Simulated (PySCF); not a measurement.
Timings for C12H10: PBE0 and B3LYP

C12H10 (SMILES C=Cc1cccc2ccccc12) has 22 atoms, and is taken here as neutral and with spin multiplicity 1. An NMR calculation at the B3LYP/pcSseg-1 level (254 basis functions) took 35 s in PySCF, on 2 threads of an Intel Xeon Platinum 8488C (Sapphire Rapids).

Neighbour distances: C–C 1.34 to 1.47 Å, C–H 1.09 to 1.10 Å. NMR calculations, run with PySCF 2.14.0 (with in-house routines). Settings: pcSseg-1 (254 functions); density fitting. Each one ran with 2 threads of an Intel Xeon Platinum 8488C (Sapphire Rapids).

Method  Mean C shielding (ppm)  Mean H shielding (ppm)  HOMO–LUMO gap (eV)  Wall time  Notes
B3LYP   45.2                    24.08                   4.36                35 s
PBE0    50.9                    23.82                   4.71                58 s       also field gradients and a triplet excitation

No ratio is drawn from the two times, since the runs differ in settings.

Times are wall-clock times, each measured once on a shared host, where other jobs can slow it. Results belong to these settings; their convergence is not shown here.
